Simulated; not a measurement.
# Timings for C5H2FNSe: r²SCAN, CCSD(T) and more

C5H2FNSe (SMILES N#Cc1c[se]c(F)c1) has 10 atoms, and is taken here as neutral and with spin multiplicity 1. A run at the CCSD(T)/def2-SVP level (140 basis functions) needed 89 s, on 2 threads of an Arm Neoverse V1.

Neighbour distances include: C–Se 1.85 to 1.87 Å, C–F 1.31 Å, C–N 1.16 Å, C–C 1.36 to 1.44 Å. Single points, computed with an electronic-structure code. Each run used 2 threads of an Arm Neoverse V1.

| Method | Basis | Energy (hartree) | Correlation energy (hartree) | Wall time | Notes |
| --- | --- | --- | --- | --- | --- |
| MP2 | def2-TZVPP (293 functions) | −2745.78951 | −1.47451 | 23 s | 16 frozen orbitals |
| CCSD(T) | def2-SVP (140 functions) | −2744.88741 | −1.27548 | 89 s | 16 frozen orbitals |

No ratio is drawn from the two times, since the runs differ in settings.

Another geometry was used too. Neighbour distances include: C–Se 1.85 to 1.87 Å, C–F 1.33 Å, C–N 1.15 Å, C–C 1.35 to 1.43 Å. Single point, run with an electronic-structure code. Settings: def2-SVP (140 functions); no search from other starts. r²SCAN-D4 took 2.5 s on 4 threads of an Arm Neoverse V1. Result: energy −2747.09283 hartree.

The CCSD(T)/def2-SVP run was launched with `dft run input.yaml --threads 2 --pin off --max-ram 5220MiB --events-out events.jsonl --progress --plain --runs-dir runs`.

Times are wall-clock times, each measured once on a host shared with other jobs, which makes it rough. The times of the program are those of a development build of December 2026. Unless noted, its times include a search for a lower state from other starts. The results hold for the settings shown, and need not be converged.
